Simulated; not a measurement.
# C30H12S10 at 5 levels of theory: results, times and hardware

C30H12S10 has 52 atoms, and is taken here with a charge of +1 and with spin multiplicity 2. A run at the B3LYP/cc-pVDZ level (660 basis functions) took 29 s, on one NVIDIA H100 GPU and 2 threads of an AMD EPYC 7R13 (Zen 3). Every run below took under five minutes.

Neighbour distances: C–S 1.73 to 1.77 Å, C–C 1.38 to 1.44 Å, C–H 1.09 Å. Single points, computed with an electronic-structure code. Settings: unrestricted; no search from other starts; density fitting. Each run used one NVIDIA H100 GPU and 2 threads of an AMD EPYC 7R13 (Zen 3).
- PBE-D4 (def2-SVP, 660 functions; started from an earlier run): 15 s; energy −5127.08948 hartree
- B3LYP (cc-pVDZ, 660 functions; also forces): 29 s; energy −5132.31179 hartree
- PBE0-D4 (def2-SVP, 660 functions): 26 s; energy −5127.43520 hartree
- r²SCAN0-D4 (def2-SVP, 660 functions; started from an earlier run): 33 s; energy −5128.98609 hartree

No ratio to PBE-D4/def2-SVP is drawn for B3LYP/cc-pVDZ, PBE0-D4/def2-SVP or r²SCAN0-D4/def2-SVP, because of different settings or a start from an earlier run.

The starting geometry is the same as above. Geometry optimisation, run with an electronic-structure code. Settings: def2-SVP (660 functions); unrestricted; no search from other starts; density fitting. r²SCAN-D4 took 3.5 min on one NVIDIA H100 GPU and 2 threads of an AMD EPYC 7R13 (Zen 3). Result: energy −5129.20528 hartree.

The B3LYP/cc-pVDZ run was launched with `dft run in.yaml --threads 2 --pin off --events-out ev --progress --plain --max-ram 32768MiB --backend cuda --devices 0, --max-vram 18GiB`.

Times are wall-clock times, each measured once on a shared host, where other jobs can slow it. Other jobs may have used the GPU too. The program was a development build of December 2026, and later builds may differ in speed. The results hold for the settings shown, and need not be converged.
